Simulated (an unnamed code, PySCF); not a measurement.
C4H8S at 10 levels of theory: results, times and hardware

C4H8S (SMILES C=CCCS) has 13 atoms, and is taken here as neutral and with spin multiplicity 1. A run at the CCSD(T)/def2-TZVPP level (278 basis functions) needed 4.1 min in the unnamed code, on 4 threads of an Arm Neoverse V1.

Neighbour distances: C–S 1.81 Å, C–C 1.33 to 1.52 Å, S–H 1.34 Å, C–H 1.08 to 1.10 Å. Single points, run with the unnamed code. Each one ran with 4 threads of an Arm Neoverse V1.

Method     Basis                       Energy (hartree)  Correlation energy (hartree)  HOMO–LUMO gap (eV)  Dipole (D)  Wall time  Notes
PBE-D4     def2-TZVPP (278 functions)  −555.09282        –                             4.55                1.71        3.1 s      also forces
r²SCAN-D4  def2-TZVPP (278 functions)  −555.35087        –                             5.05                1.79        6.0 s      also forces
B3LYP-D4   def2-TZVPP (278 functions)  −555.51947        –                             6.34                1.70        6.0 s      also forces
PBE0-D4    def2-TZVPP (278 functions)  −555.14996        –                             6.82                –           3.6 s
ωB97X-V    def2-TZVPP (278 functions)  −555.37197        –                             11.46               –           9.5 s
B2PLYP     def2-TZVPP (278 functions)  −555.19791        –                             –                   –           7.5 s      9 frozen orbitals
MP2        def2-QZVPP (538 functions)  −554.63577        −0.91287                      –                   –           34 s       9 frozen orbitals
CCSD(T)    def2-TZVPP (278 functions)  −554.65487        −0.95054                      –                   –           4.1 min    9 frozen orbitals

At the same numerical settings on the same kind of machine, r²SCAN-D4/def2-TZVPP took about 2.0 times as long as PBE-D4/def2-TZVPP, and B3LYP-D4/def2-TZVPP about 2.0 times. No ratio to PBE-D4/def2-TZVPP is drawn for the other higher levels, since the runs differ in settings.

Another geometry was used too. Neighbour distances: C–S 1.83 Å, C–C 1.32 to 1.52 Å, S–H 1.33 Å, C–H 1.08 to 1.09 Å. NMR calculations with field gradients, computed with PySCF 2.14.0 (with in-house routines). Settings: pcSseg-1 (132 functions); density fitting.

Method  Mean C shielding (ppm)  Mean H shielding (ppm)  HOMO–LUMO gap (eV)  Hardware                   Notes
BLYP    89.6                    28.43                   4.56                1 thread, Arm Neoverse N1  also a triplet excitation
PBE0    99.7                    28.29                   6.87                1 thread, Arm Neoverse V1  also fields on a grid

The CCSD(T)/def2-TZVPP run was launched with:
    dft run in.yaml --threads 4 --pin off --events-out ev --progress --plain --max-ram 10444MiB

Times are wall-clock times, each measured once on a host shared with other jobs, which makes it rough. The unnamed code was a development build of December 2026, and later builds may differ in speed. Unless noted, its times include a search for a lower state from other starts. The results hold for the settings shown, and need not be converged.
